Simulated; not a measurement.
# C5H9FOSi: results and run times by method

C5H9FOSi (SMILES CC1(O[SiH2]F)C=CC1) has 17 atoms, and is taken here as neutral and with spin multiplicity 1. A run at the CCSD(T)/def2-SVP level (161 basis functions) took 66 s, on 4 threads of an Arm Neoverse V1. Every run below took under five minutes.

Neighbour distances include: Si–F 1.64 Å, Si–O 1.67 Å, C–O 1.43 Å, C–C 1.35 to 1.58 Å. Single points, run with an electronic-structure code. Each one ran with 4 threads of an Arm Neoverse V1.

| Method | Basis | Energy (hartree) | Correlation energy (hartree) | HOMO–LUMO gap (eV) | Dipole (D) | Wall time | Notes |
| --- | --- | --- | --- | --- | --- | --- | --- |
| PBE0 | def2-SVPD (242 functions) | −659.67020 | – | 7.28 | 1.76 | 9.3 s | also forces |
| MP2 | def2-TZVPP (385 functions) | −659.45465 | −1.43248 | – | – | 19 s | 12 frozen orbitals |
| CCSD(T) | def2-SVP (161 functions) | −658.73086 | −1.25079 | – | – | 66 s | 12 frozen orbitals |

No ratio to PBE0/def2-SVPD is drawn for MP2/def2-TZVPP or CCSD(T)/def2-SVP, since the runs differ in settings.

Another geometry was used too. Neighbour distances include: Si–F 1.60 Å, Si–O 1.61 Å, C–O 1.39 Å, C–C 1.33 to 1.56 Å. Single point, run with an electronic-structure code. Settings: def2-SVP (161 functions); no search from other starts. r²SCAN-D4 took 2.7 s on 4 threads of an Arm Neoverse V1. Result: energy −659.94066 hartree.

The CCSD(T)/def2-SVP run was launched with `dft run input.yaml --threads 4 --pin off --max-ram 7830MiB --events-out events.jsonl --progress --plain --runs-dir runs`.

Each time is the wall time of a single run on a host shared with other jobs, which makes it rough. The program was a development build of December 2026, and later builds may differ in speed. Unless noted, its times include a search for a lower state from other starts. Results belong to these settings; their convergence is not shown here.
